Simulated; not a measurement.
# SiAsH2 at 13 levels of theory: results, times and hardware

SiAsH2 has 4 atoms, and is taken here as neutral and with spin multiplicity 2. A run at the CCSDT(Q)/cc-pVDZ level (55 basis functions) took 23 s, on 1 thread of an Intel Xeon 6975P-C (Granite Rapids). Every run below took under a minute.

Neighbour distances: Si–As 2.33 Å, As–H 1.52 Å. Single points, run with an electronic-structure code. Settings: cc-pVDZ (55 functions). Each run used 1 thread of an Intel Xeon 6975P-C (Granite Rapids).

| Method | Energy (hartree) | Correlation energy (hartree) | Wall time | Notes |
| --- | --- | --- | --- | --- |
| LDA | −2521.99013 | – | 1.2 s | unrestricted |
| PBE | −2525.97300 | – | 2.2 s | unrestricted |
| B97M-V | −2525.96877 | – | 7.0 s | unrestricted |
| r²SCAN | −2526.41959 | – | 5.5 s | unrestricted |
| HF | −2524.20254 | – | 2.4 s | unrestricted |
| B3LYP | −2526.52254 | – | 1.9 s | unrestricted |
| PBE0 | −2526.06603 | – | 1.9 s | unrestricted |
| ωB97M-V | −2526.30670 | – | 6.5 s | unrestricted |
| B2PLYP | −2525.90746 | – | 2.4 s | 19 frozen orbitals; unrestricted |
| MP2 | −2524.37530 | −0.17723 | 0.48 s | 19 frozen orbitals; restricted open-shell; no search from other starts |
| RPA@PBE | −2524.52282 | −0.34851 | 3.1 s | 19 frozen orbitals; unrestricted |
| CCSD(T) | −2524.42072 | −0.21818 | 8.5 s | 19 frozen orbitals; unrestricted |
| CCSDT(Q) | −2524.42252 | −0.21998 | 23 s | 19 frozen orbitals; unrestricted |

No ratio to PBE is drawn for the higher levels, because of different settings or searches for a lower state. CCSDT(Q) lies 1.80 millihartree below CCSD(T).

The CCSDT(Q) run was launched with `dft run in.yaml --threads 1 --pin off --events-out ev --progress --plain --max-ram 2393MiB`.

Times are wall-clock times, each measured once on a shared host, where other jobs can slow it. The times of the program are those of a development build of December 2026. Unless noted, its times include a search for a lower state from other starts. Results belong to these settings; their convergence is not shown here.
